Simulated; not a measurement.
# The cost of calculations on Mg5

Mg5 has 5 atoms, and is taken here as neutral and with spin multiplicity 3, which need not be its ground state. A run at the PBE0/def2-TZVPD level (175 basis functions) finished in 16 s, on 4 threads of an Arm Neoverse V2. Every run below took under a minute.

Neighbour distances: Mg–Mg 3.15 to 3.41 Å. Single points, run with an electronic-structure code. Settings: def2-TZVPD (175 functions); unrestricted; no search from other starts. Each run used 4 threads of an Arm Neoverse V2.

| Method | Energy (hartree) | Wall time | Notes |
| --- | --- | --- | --- |
| PBE | −999.73415 | 6.0 s | started from an earlier run |
| r²SCAN | −1000.19786 | 25 s | started from an earlier run |
| PBE0 | −999.81497 | 16 s |  |

No ratio to PBE is drawn for r²SCAN or PBE0, because of different settings or a start from an earlier run. ⟨S²⟩ of the unrestricted determinant reaches 2.19, against 2.00 for a pure spin state.

The PBE0 run was launched with `dft run in.yaml --threads 4 --pin off --events-out ev --progress --plain --max-ram 3916MiB`.

Times are wall-clock times, each measured once on a shared host, where other jobs can slow it. The times of the program are those of a development build of December 2026. Results belong to these settings; their convergence is not shown here.
